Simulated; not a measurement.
# The cost of calculations on Be3N2

The system is a crystal of composition Be3N2. A run at the HSE06 level (5 atoms, 6×6×6 k mesh) needed 80 s, on 4 threads of an Arm Neoverse N1. Every run below took under five minutes.

Cell: 5 atoms, space group R3m, edges of 5.130 Å, angles of 32.1°, 6.77 Å³ per atom. Single points with forces, stress and bands on a path, run with an electronic-structure code. Settings: no spin polarisation. Hardware for each run: 4 threads of an Arm Neoverse N1.

| Method | Basis | k mesh | Gap (eV) | Pressure (GPa) | Largest force (eV/Å) | Wall time | Notes |
| --- | --- | --- | --- | --- | --- | --- | --- |
| PBE | PAW, 420 eV | 10×10×10 | 2.78 | 3.1 | 0.030 | 4.2 s | also fields on a grid |
| r²SCAN | PAW, 500 eV | 10×10×10 | 3.42 | 0.0 | 0.003 | 7.8 s |  |
| HSE06 | PAW, 420 eV | 6×6×6 | 4.02 | −2.0 | 0.020 | 80 s |  |
| PBE0 | PAW, 420 eV | 6×6×6 | 4.76 | −1.9 | 0.019 | 78 s |  |

No ratio to PBE is drawn for r²SCAN, HSE06 or PBE0, since the runs differ in settings.

Starting cell: 5 atoms, space group R3m, edges of 5.154 Å, angles of 32.1°, 6.86 Å³ per atom. Relaxations of cell and atoms, run with an electronic-structure code. Settings: a 10×10×10 k mesh; no spin polarisation. Each one ran with 4 threads of an Arm Neoverse N1.

| Method | Basis | Relaxed volume (Å³/atom) | Gap (eV) | Wall time | Notes |
| --- | --- | --- | --- | --- | --- |
| PBEsol | PAW, 420 eV | 6.76 | 2.66 | 20 s |  |
| r²SCAN | PAW, 500 eV | 6.77 | 3.42 | 31 s | also fields on a grid |

No ratio is drawn from the two times, since the runs differ in settings.

The HSE06 run was launched with `dft run input.yaml --threads 4 --pin off --max-ram 5529MiB --backend cpu --events-out ev --progress --plain --runs-dir out`.

Each time is the wall time of a single run on a host shared with other jobs, which makes it rough. The program was a development build of December 2026, and later builds may differ in speed. Gaps are read on the k mesh, which can miss the band edges. Results belong to these settings; their convergence is not shown here.
